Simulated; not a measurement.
YCo at 2 levels of theory: results, times and hardware

The system is a crystal of composition YCo. A relaxation of cell and atoms at the r²SCAN level (2 atoms, 6×6×4 k mesh) needed 1.9 min, on 1 thread of an Arm Neoverse V2. Every run below took under five minutes.

Starting cell: 2 atoms, space group P4/mmm, edges of 3.294, 3.294 and 4.318 Å, angles of 90°, 23.43 Å³ per atom. Relaxations of cell and atoms, computed with an electronic-structure code. Further output: populations. Settings: a 6×6×4 k mesh; spin-polarised.

Method  Basis        Relaxed volume (Å³/atom)  Gap (eV)  Net moment (μB)  Wall time  Hardware
PBE     PAW, 420 eV  19.09                     none      0.59             11 s       1 thread, AMD EPYC 9B45 (Zen 5)
r²SCAN  PAW, 500 eV  19.54                     none      0.57             1.9 min    1 thread, Arm Neoverse V2

No ratio is drawn from the two times, since the runs differ in hardware and settings.

The r²SCAN run was launched with:
    dft run input.yaml --threads 1 --pin off --max-ram 3072MiB --backend cpu --events-out ev --progress --plain --runs-dir out

Times are wall-clock times, each measured once on a shared host, where other jobs can slow it. The program was a development build of December 2026, and later builds may differ in speed. Some runs may not have reached the lowest state. The results hold for the settings shown, and need not be converged.
